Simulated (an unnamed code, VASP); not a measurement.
# Mg2IrPt at 2 levels of theory: results, times and hardware

The system is a crystal of composition Mg2IrPt. A relaxation of cell and atoms at the r²SCAN level (4 atoms, 12×12×12 k mesh) took 91 s in the unnamed code, on 1 thread of an Arm Neoverse V2.

Starting cell: 4 atoms, space group Fm-3m, edges of 4.433 Å, angles of 60°, 15.40 Å³ per atom. Relaxation of cell and atoms, computed with the unnamed code. Settings: plane waves to 500 eV with PAW; a 12×12×12 k mesh; no spin polarisation. r²SCAN took 91 s on 1 thread of an Arm Neoverse V2. Result: relaxed volume 14.95 Å³/atom, no gap.

The cell is the same as at the start above. Single point, run with VASP 6.6.1. Settings: plane waves to 600 eV with PAW (Ir, Mg, Pt); a 6×6×6 k mesh; no spin polarisation. PBE result: no gap, pressure −0.2 GPa.

The r²SCAN run was launched with `dft run input.yaml --threads 1 --pin off --max-ram 2560MiB --backend cpu --events-out ev --progress --plain --runs-dir out`.

Each time is the wall time of a single run on a host shared with other jobs, which makes it rough. The unnamed code was a development build of December 2026, and later builds may differ in speed. The results hold for the settings shown, and need not be converged.
